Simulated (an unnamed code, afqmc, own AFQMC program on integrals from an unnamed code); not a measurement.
# CH3Si: results and run times by method

CH3Si has 5 atoms, and is taken here as neutral and with spin multiplicity 2. A run at the CCSDT(Q)/cc-pVTZ level (106 basis functions) took 32 s in the unnamed code, on one NVIDIA H100 GPU and 2 threads of an AMD EPYC 7R13 (Zen 3).

Neighbour distances: Si–C 1.89 Å, C–H 1.09 to 1.10 Å. The geometry need not be a minimum. Single points, run with the unnamed code. Settings: cc-pVTZ (106 functions).

| Method | Energy (hartree) | Correlation energy (hartree) | Wall time | Hardware | Notes |
| --- | --- | --- | --- | --- | --- |
| LDA | −327.78556 | – | 13 s | 1 × NVIDIA H100 + 2 threads, AMD EPYC 7R13 (Zen 3) | unrestricted |
| PBE | −329.12984 | – | 4.1 s | 1 × NVIDIA H100 + 2 threads, AMD EPYC 7R13 (Zen 3) | unrestricted |
| r²SCAN | −329.28204 | – | 6.0 s | 1 × NVIDIA H100 + 2 threads, AMD EPYC 7R13 (Zen 3) | unrestricted |
| HF | −328.49962 | – | 3.6 s | 1 thread, AMD EPYC 7R13 (Zen 3) | unrestricted |
| B3LYP | −329.36337 | – | 4.3 s | 1 × NVIDIA H100 + 2 threads, AMD EPYC 7R13 (Zen 3) | unrestricted |
| PBE0 | −329.16458 | – | 4.0 s | 1 × NVIDIA H100 + 2 threads, AMD EPYC 7R13 (Zen 3) | unrestricted |
| ωB97M-V | −329.29019 | – | 3.9 s | 1 × NVIDIA H100 + 2 threads, AMD EPYC 7R13 (Zen 3) | unrestricted |
| B2PLYP | −329.17804 | – | 4.9 s | 1 × NVIDIA H100 + 2 threads, AMD EPYC 7R13 (Zen 3) | 6 frozen orbitals; unrestricted |
| RPA@PBE | −328.96430 | −0.48396 | 9.0 s | 1 × NVIDIA H100 + 2 threads, AMD EPYC 7R13 (Zen 3) | 6 frozen orbitals; unrestricted |
| SC-NEVPT2(3,3) | −328.75861 | – | 8.0 s | 1 × NVIDIA H100 + 2 threads, AMD EPYC 7R13 (Zen 3) | frozen core; restricted open-shell |
| CCSD(T) | −328.80107 | −0.30144 | 23 s | 1 × NVIDIA H100 + 2 threads, AMD EPYC 7R13 (Zen 3) | 6 frozen orbitals; unrestricted |
| CCSDT(Q) | −328.80252 | −0.30289 | 32 s | 1 × NVIDIA H100 + 2 threads, AMD EPYC 7R13 (Zen 3) | 6 frozen orbitals; unrestricted |

No ratio to PBE is drawn for the higher levels, because of different settings or searches for a lower state. CCSDT(Q) lies 1.45 millihartree below CCSD(T). A busy host probably lengthened the run of LDA.

Another geometry was used too. Neighbour distances: Si–C 1.90 Å, C–H 1.10 to 1.11 Å. Single point, computed with afqmc (an in-house AFQMC program). Settings: def2-TZVP (86 functions); unrestricted; 11 correlated electrons; integrals made beforehand. AFQMC/CISD (phaseless, with the CISD trial state; statistical error 0.17 millihartree) result: energy −328.78821 hartree.

The CCSDT(Q)/cc-pVTZ run was launched with `dft run in.yaml --threads 2 --pin off --events-out ev --progress --plain --max-ram 24576MiB --backend cuda --devices 0, --max-vram 18GiB`.

Each time is the wall time of a single run on a shared host, where other jobs can slow it. Other jobs may have used the GPU too. The unnamed code was a development build of December 2026, and later builds may differ in speed. Unless noted, its times include a search for a lower state from other starts. The results hold for the settings shown, and need not be converged.
